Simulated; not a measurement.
# What HF and r²SCAN cost for AlN2H3S

AlN2H3S (SMILES N=[N+]1[AlH2-][S]1) has 7 atoms, and is taken here as neutral and with spin multiplicity 1. A run at the r²SCAN-D4/def2-SVP level (79 basis functions) needed 1.1 s, on 2 threads of an Arm Neoverse V2.

Neighbour distances include: Al–S 2.27 Å, N–S 1.72 Å, Al–N 1.94 Å, N–N 1.22 Å. Single points, run with an electronic-structure code. Each one ran with 2 threads of an Arm Neoverse V2.

| Method | Basis | Energy (hartree) | Wall time | Notes |
| --- | --- | --- | --- | --- |
| r²SCAN-D4 | def2-SVP (79 functions) | −751.49899 | 1.1 s | no search from other starts |
| HF | STO-3G (31 functions) | −741.37760 | 0.08 s |  |

No ratio is drawn from the two times, since the runs differ in settings.

The r²SCAN-D4/def2-SVP run was launched with `dft run input.yaml --threads 2 --pin off --max-ram 4350MiB --events-out events.jsonl --progress --plain --runs-dir runs`.

Times are wall-clock times, each measured once on a shared host, where other jobs can slow it. The program was a development build of December 2026, and later builds may differ in speed. Unless noted, its times include a search for a lower state from other starts. The results hold for the settings shown, and need not be converged.
